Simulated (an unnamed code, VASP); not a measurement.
Timings for ThN: PBE, HSE06 and more

The system is a crystal of composition ThN. A run at the HSE06 level (2 atoms, 8×8×8 k mesh) took 1.8 h in VASP, with 1 MPI rank on an AMD EPYC (Zen 5).

Cell: 2 atoms, space group Pm-3m, edges of 3.137 Å, angles of 90°, 15.44 Å³ per atom. Single points, run with VASP 6.6.1. Settings: no spin polarisation.

Method  Basis                k mesh    Gap (eV)  Pressure (GPa)  Wall time  Hardware                      Notes
PBE     PAW (N, Th), 600 eV  12×12×12  none      0.5             32 s       1 MPI rank, Intel Xeon
r²SCAN  PAW (N, Th), 800 eV  12×12×12  none      −0.3            3.3 min    1 MPI rank, AMD EPYC (Zen 5)  also fields on a grid
HSE06   PAW (N, Th), 520 eV  8×8×8     none      −2.0            1.8 h      1 MPI rank, AMD EPYC (Zen 5)

No ratio to PBE is drawn for r²SCAN or HSE06, since the runs differ in hardware and settings. The times of r²SCAN and HSE06 include a first step with PBE, which took 46 s and 11 s.

The cell is the same as above. Single points with forces and stress, run with the unnamed code. Settings: no spin polarisation. Hardware for each run: 2 threads of an Arm Neoverse V1.

Method  Basis        k mesh    Gap (eV)  Pressure (GPa)  Notes
PBE     PAW, 420 eV  12×12×12  none      0.0
r²SCAN  PAW, 500 eV  12×12×12  none      −0.6            also populations and fields on a grid
HSE06   PAW, 420 eV  8×8×8     none      −2.7            also populations and fields on a grid

No ratio to PBE is drawn for r²SCAN or HSE06, since the runs differ in settings.

Each step of the HSE06 (VASP) run was launched with:
    mpirun -np 1 vasp_std > vasp.out

Times are wall-clock times, each measured once on a shared host, where other jobs can slow it. The unnamed code was a development build of December 2026. Results belong to these settings; their convergence is not shown here.
